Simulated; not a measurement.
# The cost of calculations on PtNi2

PtNi2 has 3 atoms, and is taken here as neutral and with spin multiplicity 5, which need not be its ground state. A run at the RPA@PBE/def2-TZVP level (130 basis functions) took 4.9 s, on 4 threads of an AMD EPYC 7B13 (Zen 3), building on an earlier run. Every run below took under five minutes.

Neighbour distances: Pt–Ni 2.36 Å, Ni–Ni 2.26 Å. Single points, run with an electronic-structure code. Settings: def2-TZVP (130 functions); unrestricted; no search from other starts; core potential; started from an earlier run. Hardware for each run: 4 threads of an AMD EPYC 7B13 (Zen 3).

| Method | Energy (hartree) | Correlation energy (hartree) | Wall time | Notes |
| --- | --- | --- | --- | --- |
| PBE-D4 | −3135.60271 | – | 3.6 s |  |
| r²SCAN-D4 | −3136.03363 | – | 13 s |  |
| CAM-B3LYP-D4 | −3136.09624 | – | 17 s |  |
| PBE0-D4 | −3135.49368 | – | 7.5 s |  |
| ωB97M-V | −3135.68984 | – | 2.4 min |  |
| B2PLYP | −3135.33760 | – | 21 s | 10 frozen orbitals |
| RPA@PBE | −3134.07882 | −2.35299 | 4.9 s | 10 frozen orbitals |

No ratio to PBE-D4 is drawn for the higher levels, because of a start from an earlier run.

The RPA@PBE run was launched with `dft run in.yaml --threads 4 --pin off --events-out ev --progress --plain --max-ram 3916MiB`.

Each time is the wall time of a single run on a shared host, where other jobs can slow it. The times of the program are those of a development build of December 2026. Results belong to these settings; their convergence is not shown here.
